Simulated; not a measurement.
# Timings for C40H42S6Si2: PBE and PBE0

C40H42S6Si2 (SMILES Cc1cc(-c2sc(-c3sc(-c4sc(-c5sc(-c6sc(C#C[Si](C)(C)C)cc6C)cc5C)cc4C)cc3C)cc2C)sc1C#C[Si](C)(C)C) has 90 atoms, and is taken here as neutral and with spin multiplicity 3, which need not be its ground state. A run at the PBE0-D4/def2-SVP level (914 basis functions) took 39 s, on one NVIDIA H100 GPU and 5 threads of an AMD EPYC 7R13 (Zen 3).

Neighbour distances: C–S 1.75 to 1.76 Å, Si–C 1.85 to 1.89 Å, C–C 1.24 to 1.50 Å, C–H 1.10 to 1.11 Å. Single points, run with an electronic-structure code. Settings: def2-SVP (914 functions); unrestricted; no search from other starts; density fitting. Each one ran with one NVIDIA H100 GPU and 5 threads of an AMD EPYC 7R13 (Zen 3).

| Method | Energy (hartree) | Wall time | Notes |
| --- | --- | --- | --- |
| PBE-D4 | −4512.42488 | 20 s | started from an earlier run |
| PBE0-D4 | −4512.81133 | 39 s |  |

No ratio is drawn from the two times, since the runs differ in settings.

The PBE0-D4 run was launched with `dft run in.yaml --threads 5 --pin off --events-out ev --progress --plain --max-ram 66560MiB --backend cuda --devices 0, --max-vram 37GiB`.

Times are wall-clock times, each measured once on a host shared with other jobs, which makes it rough. Other jobs may have used the GPU too. The program was a development build of December 2026, and later builds may differ in speed. The results hold for the settings shown, and need not be converged.
